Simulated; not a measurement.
# C6H2N2O: results and run times by method

C6H2N2O (SMILES C#Cc1ncc(C#N)o1) has 11 atoms, and is taken here as neutral and with spin multiplicity 1. A run at the CCSD(T)/def2-SVP level (136 basis functions) finished in 61 s, on 2 threads of an Arm Neoverse V1. Every run below took under five minutes.

Neighbour distances: C–O 1.37 Å, C–N 1.18 to 1.37 Å, C–C 1.22 to 1.41 Å, C–H 1.08 to 1.10 Å. Single points, computed with an electronic-structure code. Each run used 2 threads of an Arm Neoverse V1.

| Method | Basis | Energy (hartree) | Correlation energy (hartree) | Wall time | Notes |
| --- | --- | --- | --- | --- | --- |
| MP2 | def2-TZVPP (307 functions) | −413.69263 | −1.52398 | 17 s | 9 frozen orbitals |
| CCSD(T) | def2-SVP (136 functions) | −413.02566 | −1.33021 | 61 s | 9 frozen orbitals |

No cost ratio is given, since the runs differ in settings.

Another geometry was used too. Neighbour distances: C–O 1.34 to 1.36 Å, C–N 1.15 to 1.35 Å, C–C 1.20 to 1.41 Å, C–H 1.05 to 1.07 Å. Single point, run with an electronic-structure code. Settings: def2-SVP (136 functions); no search from other starts. r²SCAN-D4 took 3.6 s on 2 threads of an Arm Neoverse V1. Result: energy −413.91499 hartree, HOMO–LUMO gap 3.76 eV.

The CCSD(T)/def2-SVP run was launched with `dft run input.yaml --threads 2 --pin off --max-ram 5220MiB --events-out events.jsonl --progress --plain --runs-dir runs`.

Times are wall-clock times, each measured once on a shared host, where other jobs can slow it. The times of the program are those of a development build of December 2026. Unless noted, its times include a search for a lower state from other starts. The results hold for the settings shown, and need not be converged.
